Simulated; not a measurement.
# Timings for InAlSiH4: r²SCAN, CCSD(T) and more

InAlSiH4 (SMILES [AlH2-]1[SiH2][In+]1) has 7 atoms, and is taken here as neutral and with spin multiplicity 3, which need not be its ground state. A run at the CCSD(T)/def2-TZVP level (148 basis functions) took 67 s, on 1 thread of an Intel Xeon 6975P-C (Granite Rapids).

Neighbour distances include: In–Si 3.08 Å, In–Al 3.00 Å, Al–Si 2.48 Å, Si–H 1.50 Å. Single points, computed with an electronic-structure code. Settings: unrestricted; core potential. Each run used 1 thread of an Intel Xeon 6975P-C (Granite Rapids).

| Method | Basis | Energy (hartree) | Correlation energy (hartree) | Dipole (D) | Wall time | Notes |
| --- | --- | --- | --- | --- | --- | --- |
| PBE0 | def2-TZVPD (178 functions) | −724.19164 | – | 2.23 | 15 s | also forces |
| CCSD(T) | def2-TZVP (148 functions) | −722.87220 | −0.49955 | – | 67 s | 14 frozen orbitals |

No cost ratio is given, since the runs differ in settings.

Another geometry was used too. Neighbour distances include: In–Si 3.11 Å, In–Al 2.82 Å, Al–Si 2.46 Å, Si–H 1.51 Å. Single point, computed with an electronic-structure code. Settings: def2-SVP (82 functions); unrestricted; no search from other starts; core potential. r²SCAN-D4 took 3.9 s on 1 thread of an Intel Xeon 6975P-C (Granite Rapids). Result: energy −724.24900 hartree.

The CCSD(T)/def2-TZVP run was launched with `dft run input.yaml --threads 1 --pin off --max-ram 2610MiB --events-out events.jsonl --progress --plain --runs-dir runs`.

Times are wall-clock times, each measured once on a host shared with other jobs, which makes it rough. The times of the program are those of a development build of December 2026. Unless noted, its times include a search for a lower state from other starts. Results belong to these settings; their convergence is not shown here.
